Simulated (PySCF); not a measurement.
# What KT3 and PBE0 cost for C6H7NS

C6H7NS (SMILES CSc1ccccn1) has 15 atoms, and is taken here as neutral and with spin multiplicity 1. An NMR calculation at the PBE0/pcSseg-2 level (393 basis functions) needed 2.8 min in PySCF, on 2 threads of an Intel Xeon at 2.5 GHz. Every run below took under five minutes.

Neighbour distances: C–S 1.75 to 1.79 Å, C–N 1.32 to 1.33 Å, C–C 1.38 to 1.40 Å, C–H 1.08 to 1.09 Å. NMR calculations, run with PySCF 2.14.0 (with in-house routines). Settings: pcSseg-2 (393 functions); density fitting. Each run used 2 threads of an Intel Xeon at 2.5 GHz.

| Method | Mean C shielding (ppm) | Mean H shielding (ppm) | HOMO–LUMO gap (eV) | Wall time | Notes |
| --- | --- | --- | --- | --- | --- |
| KT3 | 67.5 | 26.36 | 3.67 | 2.8 min |  |
| B97-2 | 62.2 | 26.22 | 5.19 | 2.6 min |  |
| PBE0 | 60.5 | 26.07 | 5.45 | 2.8 min | also field gradients |
| ωB97X-D | 59.2 | 26.16 | 8.93 | 3.1 min |  |

On like hardware and at like settings, ωB97X-D took about 1.1 times as long as KT3. No ratio to KT3 is drawn for PBE0, since the runs differ in settings.

Times are wall-clock times, each measured once on a host shared with other jobs, which makes it rough. Results belong to these settings; their convergence is not shown here.
